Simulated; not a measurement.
# Timings for C19H10F4N2S4: PBE, PBE0 and more

C19H10F4N2S4 has 39 atoms, and is taken here with a charge of +1 and with spin multiplicity 2. A run at the PBE0-D4/def2-TZVP level (983 basis functions) took 33 s, on one NVIDIA H100 GPU and 2 threads of an AMD EPYC 7R13 (Zen 3).

Neighbour distances include: C–S 1.75 to 1.76 Å, C–F 1.33 to 1.34 Å, C–N 1.18 to 1.45 Å, C–C 1.39 to 1.44 Å. Single points, run with an electronic-structure code. Settings: def2-TZVP (983 functions); unrestricted; no search from other starts; density fitting. Each run used one NVIDIA H100 GPU and 2 threads of an AMD EPYC 7R13 (Zen 3).
- PBE-D4 (started from an earlier run): 17 s; energy −2829.92973 hartree
- PBE0-D4: 33 s; energy −2830.05404 hartree
- r²SCAN0-D4 (started from an earlier run): 30 s; energy −2831.01068 hartree

No ratio to PBE-D4 is drawn for PBE0-D4 or r²SCAN0-D4, because of different settings or a start from an earlier run.

The PBE0-D4 run was launched with `dft run in.yaml --threads 2 --pin off --events-out ev --progress --plain --max-ram 22528MiB --backend cuda --devices 0, --max-vram 18GiB`.

Times are wall-clock times, each measured once on a shared host, where other jobs can slow it. Other jobs may have used the GPU too. The program was a development build of December 2026, and later builds may differ in speed. Results belong to these settings; their convergence is not shown here.
